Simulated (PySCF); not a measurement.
# What HF and r²SCAN cost for C2H6GdO2

C2H6GdO2 has 11 atoms, and is taken here as neutral and with spin multiplicity 1. A run at the r²SCAN level (117 basis functions) finished in 8.5 s in PySCF, on 2 threads of an AMD EPYC 9R45 (Zen 5), building on an earlier run. Every run below took under ten seconds.

Neighbour distances: Gd–O 2.17 Å, C–O 1.37 Å, C–H 1.11 Å. Single points with forces, run with PySCF 2.14.0. Settings: Gd lcecp-0-SVP with ECP54, O def2-SVP, C def2-SVP, H def2-SVP (117 functions); density fitting; 8 f electrons in the core, outside the multiplicity; started from an earlier run. Hardware for each run: 2 threads of an AMD EPYC 9R45 (Zen 5).

| Method | Energy (hartree) | HOMO–LUMO gap (eV) | Dipole (D) | Wall time |
| --- | --- | --- | --- | --- |
| r²SCAN | −259.94005 | 3.35 | 4.08 | 8.5 s |
| HF | −258.35601 | 9.87 | 4.59 | 2.4 s |

No cost ratio is given, because of a start from an earlier run.

The r²SCAN run was launched with `OMP_NUM_THREADS=2 python run.py`.

Times are wall-clock times, each measured once on a host shared with other jobs, which makes it rough. The results hold for the settings shown, and need not be converged.
